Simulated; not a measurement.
How long does r²SCAN take for BaBi2O5?

The system is a crystal of composition BaBi2O5. A run at the r²SCAN level (8 atoms, 6×6×4 k mesh) finished in 42 s, on 2 threads of an Arm Neoverse V1. Every run below took under a minute.

Cell: 8 atoms, space group P4/mmm, edges of 4.211, 4.211 and 9.423 Å, angles of 90°, 20.88 Å³ per atom. Single points with forces, stress, Bader charges and fields on a grid, run with an electronic-structure code. Settings: plane waves to 500 eV with PAW; a 6×6×4 k mesh; no spin polarisation. Each run used 2 threads of an Arm Neoverse V1.

Method  Gap (eV)  Pressure (GPa)  Largest force (eV/Å)  Wall time
PBE     none      −1.3            0.076                 36 s
r²SCAN  none      −4.0            0.155                 42 s

No ratio is drawn from the two times, since the runs differ in settings.

The r²SCAN run was launched with:
    dft run input.yaml --threads 2 --pin off --max-ram 4096MiB --backend cpu --events-out ev --progress --plain --runs-dir out

Times are wall-clock times, each measured once on a shared host, where other jobs can slow it. The times of the program are those of a development build of December 2026. The results hold for the settings shown, and need not be converged.
